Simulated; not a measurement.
# CH2BF2: results and run times by method

CH2BF2 (SMILES B[C+](F)F) has 6 atoms, and is taken here with a charge of +1 and with spin multiplicity 1. A run at the r²SCAN-D4/def2-SVP level (66 basis functions) finished in 3.6 s, on 1 thread of an AMD EPYC (Zen 3).

Neighbour distances: C–F 1.27 Å, B–C 1.53 Å, B–H 1.17 Å. Single points, computed with an electronic-structure code. Each one ran with 1 thread of an AMD EPYC (Zen 3).
- r²SCAN-D4 (def2-SVP, 66 functions; no search from other starts): 3.6 s; energy −263.11825 hartree
- HF (STO-3G, 22 functions): 0.35 s; energy −258.72601 hartree

No ratio is drawn from the two times, since the runs differ in settings.

The r²SCAN-D4/def2-SVP run was launched with `dft run input.yaml --threads 1 --pin off --max-ram 2610MiB --events-out events.jsonl --progress --plain --runs-dir runs`.

Times are wall-clock times, each measured once on a host shared with other jobs, which makes it rough. The program was a development build of December 2026, and later builds may differ in speed. Unless noted, its times include a search for a lower state from other starts. The results hold for the settings shown, and need not be converged.
